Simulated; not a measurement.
The cost of calculations on MgCu3

The system is a crystal of composition MgCu3. A relaxation of cell and atoms at the r²SCAN level (4 atoms, 12×12×12 k mesh) finished in 1.7 min, on 1 thread of a virtual AMD Turin (Zen 5). Every run below took under five minutes.

Starting cell: 4 atoms, space group Pm-3m, edges of 3.708 Å, angles of 90°, 12.75 Å³ per atom. Relaxations of cell and atoms, computed with an electronic-structure code. Settings: no spin polarisation.

Method  Basis        k mesh    Relaxed volume (Å³/atom)  Gap (eV)  Wall time  Hardware
PBE     PAW, 420 eV  6×6×6     13.42                     none      9.1 s      1 thread, Arm Neoverse V2
r²SCAN  PAW, 500 eV  12×12×12  12.91                     none      1.7 min    1 thread, virtual AMD Turin (Zen 5)

No ratio is drawn from the two times, since the runs differ in hardware and settings.

The r²SCAN run was launched with:
    dft run input.yaml --threads 1 --pin off --max-ram 3072MiB --backend cpu --events-out ev --progress --plain --runs-dir out

Times are wall-clock times, each measured once on a host shared with other jobs, which makes it rough. The program was a development build of December 2026, and later builds may differ in speed. Results belong to these settings; their convergence is not shown here.
